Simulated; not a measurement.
# Timings for Cs2K: PBE and r²SCAN

The system is a crystal of composition Cs2K. A run at the r²SCAN level (6 atoms, 12×12×2 k mesh) needed 7.9 min, on 1 thread of an Arm Neoverse V2.

Cell: 6 atoms, space group P6_3/mmc, edges of 5.266, 5.266 and 25.447 Å, angles of 90°, 90° and 120°, 101.84 Å³ per atom. Single points with forces, stress, bands on a path, DOS, Bader charges, populations and fields on a grid, run with an electronic-structure code. Settings: a 12×12×2 k mesh; no spin polarisation. Each run used 1 thread of an Arm Neoverse V2.

| Method | Basis | Gap (eV) | Pressure (GPa) | Wall time |
| --- | --- | --- | --- | --- |
| PBE | PAW, 420 eV | none | 0.0 | 4.3 min |
| r²SCAN | PAW, 500 eV | none | 0.1 | 7.9 min |

No ratio is drawn from the two times, since the runs differ in settings.

The r²SCAN run was launched with `dft run input.yaml --threads 1 --pin off --max-ram 2560MiB --backend cpu --events-out ev --progress --plain --runs-dir out`.

Each time is the wall time of a single run on a shared host, where other jobs can slow it. The times of the program are those of a development build of December 2026. The results hold for the settings shown, and need not be converged.
